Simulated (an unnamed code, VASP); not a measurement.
# RbZnBr3 at 2 levels of theory: results, times and hardware

The system is a crystal of composition RbZnBr3. A relaxation of cell and atoms at the r²SCAN+rVV10 level (10 atoms, 4×4×4 k mesh) needed 4.6 min in the unnamed code, on 4 threads of an Arm Neoverse V1.

Starting cell: 10 atoms, space group R3c, edges of 7.365 Å, angles of 60.5°, 28.54 Å³ per atom. Relaxation of cell and atoms, run with the unnamed code. Further output: fields on a grid. Settings: plane waves to 500 eV with PAW; a 4×4×4 k mesh; no spin polarisation. r²SCAN+rVV10 took 4.6 min on 4 threads of an Arm Neoverse V1. Result: relaxed volume 28.18 Å³/atom, gap 1.19 eV.

The cell is the same as at the start above. Single point with forces and stress, run with VASP 6.6.1. Settings: plane waves to 500 eV with PAW (Br, Rb_sv, Zn); a 4×4×4 k mesh; no spin polarisation; PBEsol with 1 MPI rank on an Intel Xeon. Result: gap 0.96 eV, pressure 0.1 GPa, largest force 0.014 eV/Å.

The r²SCAN+rVV10 run was launched with `dft run input.yaml --threads 4 --pin off --max-ram 4608MiB --backend cpu --events-out ev --progress --plain --runs-dir out`.

Times are wall-clock times, each measured once on a shared host, where other jobs can slow it. The unnamed code was a development build of December 2026, and later builds may differ in speed. Gaps are read on the k mesh, which can miss the band edges. Results belong to these settings; their convergence is not shown here.
